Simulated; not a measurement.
# Li4Se2 at 11 levels of theory: results, times and hardware

Li4Se2 has 6 atoms, and is taken here with a charge of +1 and with spin multiplicity 4, which need not be its ground state. A run at the CCSD(T)/def2-SVP level (100 basis functions) needed 29 s, on 4 threads of an Arm Neoverse V1, building on an earlier run.

Neighbour distances: Se–Se 2.98 Å, Li–Se 2.48 to 2.77 Å, Li–Li 2.79 to 3.07 Å. Single points, run with an electronic-structure code. Settings: unrestricted; no search from other starts. Each run used 4 threads of an Arm Neoverse V1.

| Method | Basis | Energy (hartree) | Correlation energy (hartree) | Wall time | Notes |
| --- | --- | --- | --- | --- | --- |
| LDA | def2-TZVP (152 functions) | −4825.73064 | – | 1.7 s | started from an earlier run |
| PBE-D4 | def2-TZVP (152 functions) | −4832.30916 | – | 3.2 s | started from an earlier run |
| B97M-V | def2-TZVP (152 functions) | −4832.32591 | – | 14 s | started from an earlier run |
| r²SCAN-D4 | def2-TZVP (152 functions) | −4833.07946 | – | 9.5 s | started from an earlier run |
| HF | 6-31G (90 functions) | −4828.73208 | – | 1.8 s |  |
| HSE06-D4 | def2-TZVP (152 functions) | −4832.47719 | – | 6.0 s | started from an earlier run |
| PBE0-D4 | def2-TZVP (152 functions) | −4832.47407 | – | 6.5 s | started from an earlier run |
| r²SCANh-D4 | def2-TZVP (152 functions) | −4833.07102 | – | 11 s | started from an earlier run |
| MP2 | def2-TZVP (152 functions) | −4830.10180 | −0.64778 | 4.0 s | 18 frozen orbitals; started from an earlier run |
| RPA@PBE | def2-TZVP (152 functions) | −4830.50122 | −1.10608 | 5.5 s | 18 frozen orbitals; started from an earlier run |
| CCSD(T) | def2-SVP (100 functions) | −4829.34008 | −0.49715 | 29 s | 18 frozen orbitals; started from an earlier run |

No ratio to PBE-D4/def2-TZVP is drawn for the higher levels, because of different settings or a start from an earlier run.

The CCSD(T)/def2-SVP run was launched with `dft run in.yaml --threads 4 --pin off --events-out ev --progress --plain --max-ram 3916MiB`.

Times are wall-clock times, each measured once on a shared host, where other jobs can slow it. The program was a development build of December 2026, and later builds may differ in speed. Results belong to these settings; their convergence is not shown here.
